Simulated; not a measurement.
The cost of calculations on BiTe4

BiTe4 has 5 atoms, and is taken here with a charge of +1 and with spin multiplicity 1. A run at the CCSD(T)/def2-SVP level (130 basis functions) needed 48 s, on 4 threads of an Arm Neoverse V1, building on an earlier run. Every run below took under a minute.

Neighbour distances: Bi–Te 2.95 to 3.40 Å, Te–Te 2.78 Å. Single points, computed with an electronic-structure code. Settings: no search from other starts; core potential; started from an earlier run. Each one ran with 4 threads of an Arm Neoverse V1.

Method        Basis                      Energy (hartree)  Correlation energy (hartree)  HOMO–LUMO gap (eV)  Wall time  Notes
LDA           def2-TZVP (250 functions)  −1284.86020       –                             0.89                2.4 s
PBE-D4        def2-TZVP (250 functions)  −1286.68430       –                             0.97                4.9 s      also forces
r²SCAN-D4     def2-TZVP (250 functions)  −1287.16928       –                             1.25                8.5 s
CAM-B3LYP-D4  def2-TZVP (250 functions)  −1286.58769       –                             4.69                10 s
PBE0-D4       def2-TZVP (250 functions)  −1286.71002       –                             2.62                10 s
PBE-QIDH      def2-TZVP (250 functions)  −1285.81072       –                             –                   16 s       20 frozen orbitals
MP2           def2-TZVP (250 functions)  −1283.72600       −2.26384                      –                   12 s       20 frozen orbitals
CCSD(T)       def2-SVP (130 functions)   −1282.02921       −0.62625                      –                   48 s       20 frozen orbitals

No ratio to PBE-D4/def2-TZVP is drawn for the higher levels, since the runs differ in settings.

The CCSD(T)/def2-SVP run was launched with:
    dft run in.yaml --threads 4 --pin off --events-out ev --progress --plain --max-ram 4787MiB

Times are wall-clock times, each measured once on a host shared with other jobs, which makes it rough. The times of the program are those of a development build of December 2026. Results belong to these settings; their convergence is not shown here.
